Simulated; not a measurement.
# What PBE and CCSD(T) cost for PHSe

PHSe has 3 atoms, and is taken here as neutral and with spin multiplicity 1. A run at the CCSD(T)/def2-QZVPP level (189 basis functions) finished in 23 s, on 1 thread of an Arm Neoverse V1. Every run below took under five minutes.

Neighbour distances: P–Se 2.16 Å, P–H 1.43 Å. Single points, run with an electronic-structure code. Settings: def2-QZVPP (189 functions). Hardware for each run: 1 thread of an Arm Neoverse V1.

| Method | Energy (hartree) | Correlation energy (hartree) | Wall time | Notes |
| --- | --- | --- | --- | --- |
| BLYP | −2743.61391 | – | 24 s | unrestricted |
| PBE | −2743.05183 | – | 24 s | unrestricted |
| B97M-V | −2743.03117 | – | 1.7 min | unrestricted |
| r²SCAN | −2743.52212 | – | 62 s | unrestricted |
| HF | −2741.22502 | – | 44 s | unrestricted |
| B3LYP | −2743.62065 | – | 22 s | unrestricted |
| PBE0 | −2743.14526 | – | 22 s | unrestricted |
| ωB97M-V | −2743.39940 | – | 71 s | unrestricted |
| B2PLYP | −2743.02558 | – | 52 s | 19 frozen orbitals; unrestricted |
| CCSD(T) | −2741.57791 | −0.36828 | 23 s | 19 frozen orbitals |

No ratio to PBE is drawn for the higher levels, because of different settings or searches for a lower state. ⟨S²⟩ of the unrestricted determinant reaches 0.66, against 0.00 for a pure spin state.

The CCSD(T) run was launched with `dft run in.yaml --threads 1 --pin off --events-out ev --progress --plain --max-ram 2393MiB`.

Each time is the wall time of a single run on a host shared with other jobs, which makes it rough. The program was a development build of December 2026, and later builds may differ in speed. Unless noted, its times include a search for a lower state from other starts. Results belong to these settings; their convergence is not shown here.
